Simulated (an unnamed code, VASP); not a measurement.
# The cost of calculations on Ga31P32

The system is a supercell of composition Ga31P32 with a charge of −3 per cell. A run at the HSE06 level (63 atoms, 1×1×1 shifted k mesh) took 35 s in the unnamed code, on one NVIDIA H100 GPU and 4 threads of an AMD EPYC 7R13 (Zen 3).

Cell: 63 atoms, edges of 10.877 Å, angles of 90°, 20.43 Å³ per atom. Single points with forces, populations and analysis of states, run with the unnamed code. Settings: a 1×1×1 shifted k mesh; no spin polarisation; symmetry off. Hardware for each run: one NVIDIA H100 GPU and 4 threads of an AMD EPYC 7R13 (Zen 3).

| Method | Basis | Gap (eV) | Largest force (eV/Å) | Wall time |
| --- | --- | --- | --- | --- |
| r²SCAN | PAW, 500 eV | 1.93 | 0.351 | 6.8 s |
| HSE06 | PAW, 420 eV | 2.36 | 0.297 | 35 s |

No ratio is drawn from the two times, since the runs differ in settings.

Cell: 63 atoms, edges of 10.877 Å, angles of 90°, 20.43 Å³ per atom. Its atoms' positions may differ from those above. Single point with forces, stress and fields on a grid, run with VASP 6.6.1. Settings: plane waves to 400 eV with PAW (Ga_d, P); a 1×1×1 shifted k mesh; no spin polarisation; symmetry off; PBEsol. Result: largest force 0.307 eV/Å.

The HSE06 run was launched with `dft run in.yaml --threads 4 --pin off --max-ram 38950MiB --runs-dir r --events-out ev --progress --plain --backend cuda --devices 0, --max-vram 37GiB`.

Each time is the wall time of a single run on a shared host, where other jobs can slow it. Other jobs may have used the GPU too. The times of the unnamed code are those of a development build of December 2026. Gaps lie between the cell's highest filled and lowest empty level on the k mesh. The results hold for the settings shown, and need not be converged.
